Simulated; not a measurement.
# Timings for C16H10: PBE and PBE0

C16H10 has 26 atoms, and is taken here with a charge of −1 and with spin multiplicity 2. A run at the PBE0-D4/def2-SVP level (274 basis functions) finished in 22 s, on 4 threads of an Arm Neoverse V1. Every run below took under a minute.

Neighbour distances: C–C 1.38 to 1.51 Å, C–H 1.10 Å. Single points, computed with an electronic-structure code. Settings: def2-SVP (274 functions); unrestricted; no search from other starts. Hardware for each run: 4 threads of an Arm Neoverse V1.
- PBE-D4 (started from an earlier run): 13 s; energy −614.52093 hartree
- PBE0-D4: 22 s; energy −614.56565 hartree

No cost ratio is given, since the runs differ in settings. The highest filled level lies above zero in at least one run, where the extra charge is then held only by the finite basis.

The PBE0-D4 run was launched with `dft run in.yaml --threads 4 --pin off --events-out ev --progress --plain --max-ram 9574MiB`.

Each time is the wall time of a single run on a host shared with other jobs, which makes it rough. The times of the program are those of a development build of December 2026. Results belong to these settings; their convergence is not shown here.
